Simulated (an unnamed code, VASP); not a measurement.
The cost of calculations on SrZnCl4

The system is a crystal of composition SrZnCl4. A relaxation of cell and atoms at the r²SCAN+rVV10 level (6 atoms, 6×6×4 k mesh) took 21 min in VASP, with 1 MPI rank on an Intel Xeon.

Starting cell: 6 atoms, space group P4/mmm, edges of 4.591, 4.591 and 6.682 Å, angles of 90°, 23.47 Å³ per atom. Relaxation of cell and atoms, run with VASP 6.6.1. Settings: plane waves to 550 eV with PAW (Cl, Sr_sv, Zn); a 6×6×4 k mesh; no spin polarisation. r²SCAN+rVV10 took 21 min with 1 MPI rank on an Intel Xeon. Result: relaxed volume 23.89 Å³/atom, gap 1.79 eV.

The time of r²SCAN+rVV10 includes a first relaxation with PBE, which took 5.0 min.

Starting cell: 6 atoms, space group P4/mmm, edges of 4.732, 4.732 and 6.811 Å, angles of 90°, 25.42 Å³ per atom. Relaxation of cell and atoms, computed with the unnamed code. Further output: fields on a grid. Settings: plane waves to 420 eV with PAW; a 4×4×4 k mesh; no spin polarisation; PBEsol. Result: relaxed volume 23.47 Å³/atom, gap 1.24 eV.

Each step of the r²SCAN+rVV10 run was launched with:
    mpirun -np 1 vasp_std > vasp.out

Each time is the wall time of a single run on a shared host, where other jobs can slow it. Gaps are read on the k mesh, which can miss the band edges. Results belong to these settings; their convergence is not shown here.
